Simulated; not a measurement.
# SiH3BrF: results and run times by method

SiH3BrF has 6 atoms, and is taken here with a charge of −1 and with spin multiplicity 1. A run at the CCSD(T)/def2-TZVPPD level (196 basis functions) needed 28 s, on 4 threads of an Intel Xeon Platinum 8488C (Sapphire Rapids).

Neighbour distances: Si–Br 2.75 Å, Si–F 1.68 Å, Si–H 1.48 Å. Single points, computed with an electronic-structure code. Hardware for each run: 4 threads of an Intel Xeon Platinum 8488C (Sapphire Rapids).

| Method | Basis | Energy (hartree) | Correlation energy (hartree) | Wall time | Notes |
| --- | --- | --- | --- | --- | --- |
| BLYP-D4 | def2-TZVPPD (196 functions) | −2965.52264 | – | 1.0 s |  |
| PBE-D4 | def2-TZVPPD (196 functions) | −2964.86854 | – | 0.85 s |  |
| B97M-V | def2-TZVPPD (196 functions) | −2964.92932 | – | 2.9 s |  |
| r²SCAN-D4 | def2-TZVPPD (196 functions) | −2965.42189 | – | 1.5 s |  |
| HF | STO-3G (35 functions) | −2929.94483 | – | 0.10 s |  |
| B3LYP-D4 | def2-TZVPPD (196 functions) | −2965.57019 | – | 1.4 s |  |
| HSE06-D4 | def2-TZVPPD (196 functions) | −2964.98169 | – | 1.4 s |  |
| ωB97M-V | def2-TZVPPD (196 functions) | −2965.30856 | – | 3.4 s |  |
| B2PLYP | def2-TZVPPD (196 functions) | −2964.94886 | – | 2.1 s | 15 frozen orbitals |
| MP2 | def2-QZVPPD (339 functions) | −2963.82951 | −1.03826 | 6.5 s | 15 frozen orbitals |
| CCSD(T) | def2-TZVPPD (196 functions) | −2963.46161 | −0.73270 | 28 s | 15 frozen orbitals |

With matching settings and hardware, ωB97M-V/def2-TZVPPD took about 3.4 times as long as BLYP-D4/def2-TZVPPD, B2PLYP/def2-TZVPPD about 2.1 times and CCSD(T)/def2-TZVPPD about 28 times. No ratio to BLYP-D4/def2-TZVPPD is drawn for MP2/def2-QZVPPD, since the runs differ in settings.

The CCSD(T)/def2-TZVPPD run was launched with `dft run in.yaml --threads 4 --pin off --events-out ev --progress --plain --max-ram 9574MiB`.

Each time is the wall time of a single run on a host shared with other jobs, which makes it rough. The program was a development build of December 2026, and later builds may differ in speed. Unless noted, its times include a search for a lower state from other starts. Results belong to these settings; their convergence is not shown here.
